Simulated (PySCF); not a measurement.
# How long does PBE0 take for C9H9F?

C9H9F (SMILES Fc1ccc(C2CC2)cc1) has 19 atoms, and is taken here as neutral and with spin multiplicity 1. An NMR calculation at the PBE0/pcSseg-1 level (215 basis functions) finished in 3.1 min in PySCF, on 1 thread of an Intel Xeon at 2.5 GHz. Every run below took under five minutes.

Neighbour distances: C–F 1.33 Å, C–C 1.39 to 1.51 Å, C–H 1.09 Å. NMR calculations, computed with PySCF 2.14.0 (with in-house routines). Settings: pcSseg-1 (215 functions); density fitting. Each one ran with 1 thread of an Intel Xeon at 2.5 GHz.

| Method | Mean C shielding (ppm) | Mean H shielding (ppm) | HOMO–LUMO gap (eV) | Wall time | Notes |
| --- | --- | --- | --- | --- | --- |
| B97-2 | 90.0 | 27.77 | 5.90 | 96 s |  |
| PBE0 | 88.7 | 27.62 | 6.17 | 3.1 min | also field gradients and fields on a grid |

No ratio is drawn from the two times, since the runs differ in settings.

Each time is the wall time of a single run on a host shared with other jobs, which makes it rough. Results belong to these settings; their convergence is not shown here.
